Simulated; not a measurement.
# C2H8GeO at 3 levels of theory: results, times and hardware

C2H8GeO has 12 atoms, and is taken here as neutral and with spin multiplicity 3, which need not be its ground state. A run at the PBE0-D4/def2-TZVP level (189 basis functions) finished in 12 s, on 4 threads of an Intel Xeon at 2.5 GHz. Every run below took under a minute.

Neighbour distances include: Ge–O 1.79 Å, C–O 1.42 Å, C–C 1.51 Å, Ge–H 1.53 to 1.54 Å. Single points, run with an electronic-structure code. Settings: def2-TZVP (189 functions); unrestricted; no search from other starts. Each one ran with 4 threads of an Intel Xeon at 2.5 GHz.

| Method | Energy (hartree) | Wall time | Notes |
| --- | --- | --- | --- |
| PBE-D4 | −2232.58951 | 8.1 s | started from an earlier run |
| r²SCAN-D4 | −2232.99601 | 13 s | started from an earlier run |
| PBE0-D4 | −2232.64802 | 12 s |  |

No ratio to PBE-D4 is drawn for r²SCAN-D4 or PBE0-D4, because of different settings or a start from an earlier run.

The PBE0-D4 run was launched with `dft run in.yaml --threads 4 --pin off --events-out ev --progress --plain --max-ram 3916MiB`.

Each time is the wall time of a single run on a host shared with other jobs, which makes it rough. The program was a development build of December 2026, and later builds may differ in speed. Results belong to these settings; their convergence is not shown here.
